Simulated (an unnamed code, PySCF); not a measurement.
# C5H8B2S at 4 levels of theory: results, times and hardware

C5H8B2S (SMILES BC1[BH2-]C12C=CC=[S+]2) has 16 atoms, and is taken here as neutral and with spin multiplicity 1. A run at the CCSD(T)/def2-SVP level (156 basis functions) finished in 30 s in the unnamed code, on 4 threads of an Arm Neoverse V2.

Neighbour distances include: C–S 1.71 to 1.75 Å, C–C 1.37 to 1.49 Å, B–C 1.51 to 1.88 Å, C–H 1.09 Å. Single points, computed with the unnamed code. Each one ran with 4 threads of an Arm Neoverse V2.

| Method | Basis | Energy (hartree) | Correlation energy (hartree) | Wall time | Notes |
| --- | --- | --- | --- | --- | --- |
| MP2 | def2-TZVPP (371 functions) | −642.12987 | −1.20178 | 10 s | 12 frozen orbitals |
| CCSD(T) | def2-SVP (156 functions) | −641.61242 | −1.08804 | 30 s | 12 frozen orbitals |

No cost ratio is given, since the runs differ in settings.

Another geometry was used too. Neighbour distances include: C–S 1.71 to 1.75 Å, C–C 1.36 to 1.49 Å, B–C 1.54 to 1.89 Å, C–H 1.07 to 1.09 Å. NMR calculation with field gradients, computed with PySCF 2.14.0 (with in-house routines). Settings: pcSseg-1 (183 functions); density fitting; PBE0. Result: mean C shielding 62.7 ppm, mean H shielding 25.56 ppm, HOMO–LUMO gap 5.30 eV.

Another geometry was used too. Neighbour distances include: C–S 1.71 to 1.75 Å, C–C 1.36 to 1.49 Å, B–C 1.53 to 1.89 Å, C–H 1.07 to 1.09 Å. Single point, computed with the unnamed code. Settings: def2-SVP (156 functions); no search from other starts. r²SCAN-D4 took 2.1 s on 4 threads of an Arm Neoverse V2. Result: energy −642.70338 hartree.

The CCSD(T)/def2-SVP run was launched with `dft run input.yaml --threads 4 --pin off --max-ram 7830MiB --events-out events.jsonl --progress --plain --runs-dir runs`.

Each time is the wall time of a single run on a shared host, where other jobs can slow it. The times of the unnamed code are those of a development build of December 2026. Unless noted, its times include a search for a lower state from other starts. The results hold for the settings shown, and need not be converged.
